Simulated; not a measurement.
CH4CuGaSi at 2 levels of theory: results, times and hardware

CH4CuGaSi has 8 atoms, and is taken here as neutral and with spin multiplicity 1. A run at the r²SCAN-D4/def2-SVP level (115 basis functions) needed 1.8 s, on 2 threads of an Intel Xeon 6975P-C (Granite Rapids). Every run below took under ten seconds.

Neighbour distances include: Cu–Ga 2.37 Å, Ga–Si 2.71 Å, Ga–C 2.14 Å, Si–C 1.89 Å. Single points, computed with an electronic-structure code. Hardware for each run: 2 threads of an Intel Xeon 6975P-C (Granite Rapids).

Method     Basis                     Energy (hartree)  HOMO–LUMO gap (eV)  Wall time  Notes
r²SCAN-D4  def2-SVP (115 functions)  −3894.61120       0.69                1.8 s      no search from other starts
HF         STO-3G (54 functions)     −3846.42355       –                   3.3 s

No cost ratio is given, since the runs differ in settings.

The r²SCAN-D4/def2-SVP run was launched with:
    dft run input.yaml --threads 2 --pin off --max-ram 4350MiB --events-out events.jsonl --progress --plain --runs-dir runs

Each time is the wall time of a single run on a host shared with other jobs, which makes it rough. The program was a development build of December 2026, and later builds may differ in speed. Unless noted, its times include a search for a lower state from other starts. Results belong to these settings; their convergence is not shown here.
